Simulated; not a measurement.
# The cost of calculations on Sn24O49

The system is a supercell of composition Sn24O49 with a charge of −2 per cell. A run at the HSE06 level (73 atoms, 1×1×1 shifted k mesh) took 9.5 min, on 7 threads of an Arm Neoverse V2. Every run below took under ten minutes.

Starting cell: 73 atoms, edges of 9.538, 9.538 and 9.636 Å, angles of 90°, 12.01 Å³ per atom. Relaxation of the atoms, run with an electronic-structure code. Further output: populations. Settings: plane waves to 420 eV with PAW; a 1×1×1 shifted k mesh; no spin polarisation; symmetry off. PBEsol took 2.3 min on 7 threads of an Arm Neoverse V2. Result: gap 1.49 eV.

Cell: 73 atoms, edges of 9.538, 9.538 and 9.636 Å, angles of 90°, 12.01 Å³ per atom. Its atoms' positions may differ from those above. Single point with forces, populations and analysis of states, computed with an electronic-structure code. Settings: plane waves to 420 eV with PAW; a 1×1×1 shifted k mesh; no spin polarisation; symmetry off. HSE06 took 9.5 min on 7 threads of an Arm Neoverse V2. Result: gap 1.79 eV, largest force 0.854 eV/Å.

At one k point in this cell, the results of HSE06 may be off. The forces show that the atoms are well away from equilibrium.

The HSE06 run was launched with `dft run in.yaml --threads 7 --pin off --max-ram 26600MiB --runs-dir r --events-out ev --progress --plain`.

Each time is the wall time of a single run on a host shared with other jobs, which makes it rough. The program was a development build of December 2026, and later builds may differ in speed. Gaps lie between the cell's highest filled and lowest empty level on the k mesh. Results belong to these settings; their convergence is not shown here.
